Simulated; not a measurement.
# What LDA and CCSD(T) cost for C4H12ClN2Y

C4H12ClN2Y has 20 atoms, and is taken here as neutral and with spin multiplicity 1. A run at the CCSD(T)/def2-TZVPP level (452 basis functions) finished in 41 s, on one NVIDIA H100 GPU and 4 threads of an AMD EPYC 7R13 (Zen 3).

Neighbour distances include: Y–Cl 2.50 Å, Y–N 2.13 Å, Y–C 3.09 to 3.25 Å, C–N 1.44 Å. Single points, computed with an electronic-structure code. Settings: core potential. Each one ran with one NVIDIA H100 GPU and 4 threads of an AMD EPYC 7R13 (Zen 3).

| Method | Basis | Energy (hartree) | Correlation energy (hartree) | HOMO–LUMO gap (eV) | Dipole (D) | Wall time | Notes |
| --- | --- | --- | --- | --- | --- | --- | --- |
| LDA | def2-TZVPP (452 functions) | −763.92185 | – | 2.38 | – | 5.5 s |  |
| BLYP-D4 | def2-TZVPP (452 functions) | −767.79334 | – | 2.34 | – | 5.5 s |  |
| B97M-V | def2-TZVPP (452 functions) | −767.80819 | – | 2.82 | – | 6.0 s |  |
| r²SCAN-D4 | def2-TZVPP (452 functions) | −767.75658 | – | 3.02 | 3.14 | 20 s | also forces |
| HSE06-D4 | def2-TZVPP (452 functions) | −767.42866 | – | 3.63 | – | 4.0 s |  |
| PBE0-D4 | def2-TZVPP (452 functions) | −767.45423 | – | 4.39 | – | 4.2 s |  |
| ωB97X-V | def2-TZVPP (452 functions) | −767.75906 | – | 8.41 | – | 9.0 s |  |
| PBE-QIDH | def2-TZVPP (452 functions) | −767.27058 | – | – | – | 5.5 s | 11 frozen orbitals |
| MP2 | def2-QZVPP (853 functions) | −766.74937 | −1.72686 | – | – | 8.0 s | 11 frozen orbitals |
| RPA@PBE | def2-TZVPP (452 functions) | −767.47208 | −2.57337 | – | – | 7.5 s | 11 frozen orbitals |
| CCSD(T) | def2-TZVPP (452 functions) | −766.71750 | −1.72380 | – | – | 41 s | 11 frozen orbitals |

No ratio to LDA/def2-TZVPP is drawn for the higher levels, because of different settings or a GPU on a shared host. A busy host probably lengthened several of these runs.

The CCSD(T)/def2-TZVPP run was launched with `dft run in.yaml --threads 4 --pin off --events-out ev --progress --plain --max-ram 46080MiB --backend cuda --devices 0, --max-vram 37GiB`.

Each time is the wall time of a single run on a host shared with other jobs, which makes it rough. Other jobs may have used the GPU too. The times of the program are those of a development build of December 2026. Unless noted, its times include a search for a lower state from other starts. The results hold for the settings shown, and need not be converged.
